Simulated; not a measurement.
# Timings for C2H3LiO: HF and r²SCAN

C2H3LiO has 7 atoms, and is taken here as neutral and with spin multiplicity 1. A run at the r²SCAN-D4/def2-SVP level (66 basis functions) needed 0.89 s, on 2 threads of an Arm Neoverse V2. Every run below took under ten seconds.

Neighbour distances include: C–O 1.16 Å, C–C 1.29 Å, Li–O 2.15 Å, Li–C 2.08 Å. Single points, computed with an electronic-structure code. Hardware for each run: 2 threads of an Arm Neoverse V2.
- r²SCAN-D4 (def2-SVP, 66 functions; no search from other starts): 0.89 s; energy −160.45671 hartree
- HF (STO-3G, 23 functions): 0.06 s; energy −157.62513 hartree

No cost ratio is given, since the runs differ in settings.

The r²SCAN-D4/def2-SVP run was launched with `dft run input.yaml --threads 2 --pin off --max-ram 4350MiB --events-out events.jsonl --progress --plain --runs-dir runs`.

Times are wall-clock times, each measured once on a shared host, where other jobs can slow it. The times of the program are those of a development build of December 2026. Unless noted, its times include a search for a lower state from other starts. The results hold for the settings shown, and need not be converged.
